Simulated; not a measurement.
# How long does CCSD(T) take for CH3Al2F?

CH3Al2F (SMILES [F][AlH][CH2][Al]) has 7 atoms, and is taken here as neutral and with spin multiplicity 1. A run at the CCSD(T)/def2-TZVP level (154 basis functions) finished in 33 s, on 1 thread of an Arm Neoverse V1.

Neighbour distances: Al–F 1.67 Å, Al–C 1.93 to 2.00 Å, Al–H 1.59 Å, C–H 1.10 Å. Single points, run with an electronic-structure code. Hardware for each run: 1 thread of an Arm Neoverse V1.

| Method | Basis | Energy (hartree) | Correlation energy (hartree) | HOMO–LUMO gap (eV) | Dipole (D) | Wall time | Notes |
| --- | --- | --- | --- | --- | --- | --- | --- |
| PBE0 | def2-TZVPD (190 functions) | −624.36419 | – | 4.22 | 2.12 | 9.6 s | also forces |
| CCSD(T) | def2-TZVP (154 functions) | −623.62226 | −0.60120 | – | – | 33 s | 12 frozen orbitals |

No ratio is drawn from the two times, since the runs differ in settings.

The CCSD(T)/def2-TZVP run was launched with `dft run input.yaml --threads 1 --pin off --max-ram 2610MiB --events-out events.jsonl --progress --plain --runs-dir runs`.

Times are wall-clock times, each measured once on a host shared with other jobs, which makes it rough. The program was a development build of December 2026, and later builds may differ in speed. Unless noted, its times include a search for a lower state from other starts. Results belong to these settings; their convergence is not shown here.
